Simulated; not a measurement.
# CH2BGa: results and run times by method

CH2BGa has 5 atoms, and is taken here with a charge of +1 and with spin multiplicity 2. A run at the r²SCAN-D4/def2-SVP level (70 basis functions) needed 3.0 s, on 1 thread of an Intel Xeon Platinum 8259CL (Cascade Lake).

Neighbour distances: Ga–B 2.54 Å, B–C 1.37 Å, C–H 1.08 Å. Single points, run with an electronic-structure code. Settings: unrestricted. Each run used 1 thread of an Intel Xeon Platinum 8259CL (Cascade Lake).

| Method | Basis | Energy (hartree) | Wall time | Notes |
| --- | --- | --- | --- | --- |
| r²SCAN-D4 | def2-SVP (70 functions) | −1988.26298 | 3.0 s | no search from other starts |
| HF | STO-3G (30 functions) | −1963.58036 | 9.9 s |  |

No ratio is drawn from the two times, since the runs differ in settings. ⟨S²⟩ of the unrestricted determinant reaches 1.76, against 0.75 for a pure spin state.

The r²SCAN-D4/def2-SVP run was launched with `dft run input.yaml --threads 1 --pin off --max-ram 2610MiB --events-out events.jsonl --progress --plain --runs-dir runs`.

Each time is the wall time of a single run on a host shared with other jobs, which makes it rough. The program was a development build of December 2026, and later builds may differ in speed. Unless noted, its times include a search for a lower state from other starts. Results belong to these settings; their convergence is not shown here.
